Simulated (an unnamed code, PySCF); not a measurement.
# How long does CCSD(T) take for GaNH3F3?

GaNH3F3 (SMILES [NH3+][Ga-]([F])([F])[F]) has 8 atoms, and is taken here as neutral and with spin multiplicity 1. A run at the CCSD(T)/def2-TZVPP level (214 basis functions) took 3.0 min in the unnamed code, on 4 threads of an Arm Neoverse V1.

Neighbour distances: Ga–F 1.76 Å, Ga–N 2.05 Å, N–H 1.02 Å. Single points, run with the unnamed code. Each run used 4 threads of an Arm Neoverse V1.

| Method | Basis | Energy (hartree) | Correlation energy (hartree) | HOMO–LUMO gap (eV) | Dipole (D) | Wall time | Notes |
| --- | --- | --- | --- | --- | --- | --- | --- |
| LDA | def2-TZVPP (214 functions) | −2275.89047 | – | 6.69 | – | 0.95 s |  |
| revPBE-D4 | def2-TZVPP (214 functions) | −2281.02676 | – | 6.60 | – | 1.7 s |  |
| B97M-V | def2-TZVPP (214 functions) | −2280.79300 | – | 7.42 | – | 7.0 s |  |
| r²SCAN-D4 | def2-TZVPP (214 functions) | −2281.12534 | – | 7.73 | 6.49 | 3.9 s | also forces |
| HSE06-D4 | def2-TZVPP (214 functions) | −2280.66756 | – | 8.80 | – | 2.8 s |  |
| PBE0-D4 | def2-TZVPP (214 functions) | −2280.68310 | – | 9.59 | – | 2.5 s |  |
| r²SCAN0-D4 | def2-TZVPP (214 functions) | −2281.05091 | – | 10.40 | – | 4.5 s |  |
| B2PLYP | def2-TZVPP (214 functions) | −2280.72623 | – | – | – | 4.9 s | 13 frozen orbitals |
| MP2 | def2-QZVPP (407 functions) | −2279.71281 | −1.54356 | – | – | 18 s | 13 frozen orbitals |
| RPA@PBE | def2-TZVPP (214 functions) | −2279.83591 | −1.80824 | – | – | 4.2 s | 13 frozen orbitals |
| CCSD(T) | def2-TZVPP (214 functions) | −2279.35695 | −1.24563 | – | – | 3.0 min | 13 frozen orbitals |

On like hardware and at like settings, B2PLYP/def2-TZVPP took about 2.9 times as long as revPBE-D4/def2-TZVPP, RPA@PBE/def2-TZVPP about 2.4 times and CCSD(T)/def2-TZVPP about 110 times. No ratio to revPBE-D4/def2-TZVPP is drawn for r²SCAN-D4/def2-TZVPP or MP2/def2-QZVPP, since the runs differ in settings.

Neighbour distances: Ga–F 1.76 Å, Ga–N 2.05 Å, N–H 1.02 Å. Single points, run with PySCF 2.14.0. Settings: def2-TZVPP (214 functions); density fitting. Each one ran with 2 threads of an AMD EPYC 7R13 (Zen 3).

| Method | Energy (hartree) | HOMO–LUMO gap (eV) | Dipole (D) | Notes |
| --- | --- | --- | --- | --- |
| PBE-D4 | −2280.64136 | 6.61 | 6.39 |  |
| r²SCAN-D4 | −2281.12536 | 7.73 | 6.49 |  |
| B3LYP-D4 | −2281.34345 | 8.88 | 6.49 |  |
| PBE-QIDH | −2280.18082 | – | – | 18 frozen orbitals |

The CCSD(T)/def2-TZVPP run was launched with `dft run in.yaml --threads 4 --pin off --events-out ev --progress --plain --max-ram 10444MiB`.

Times are wall-clock times, each measured once on a host shared with other jobs, which makes it rough. The unnamed code was a development build of December 2026, and later builds may differ in speed. Unless noted, its times include a search for a lower state from other starts. Results belong to these settings; their convergence is not shown here.
